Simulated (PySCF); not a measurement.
C7H4ClF11 at 2 levels of theory: results, times and hardware

C7H4ClF11 (SMILES FC(F)C(F)(C(F)CC(F)(F)C(F)(F)Cl)C(F)(F)F) has 23 atoms, and is taken here as neutral and with spin multiplicity 1. A run at the PBE0/def2-SVP level (290 basis functions) took 55 s in PySCF, on 1 thread of an Arm Neoverse V1. Every run below took under five minutes.

Neighbour distances: C–Cl 1.77 Å, C–F 1.32 to 1.37 Å, C–C 1.53 to 1.55 Å, C–H 1.09 to 1.10 Å. Single points, run with PySCF 2.14.0 (with in-house routines). Settings: density fitting. Each run used 1 thread of an Arm Neoverse V1.

Method  Basis                     Energy (hartree)  HOMO–LUMO gap (eV)  Dipole (D)  Wall time
revPBE  6-31G* (278 functions)    −1827.00747       6.87                1.97        97 s
PBE0    def2-SVP (290 functions)  −1824.95706       10.03               2.00        55 s

No cost ratio is given, since the runs differ in settings.

Times are wall-clock times, each measured once on a host shared with other jobs, which makes it rough. The results hold for the settings shown, and need not be converged.
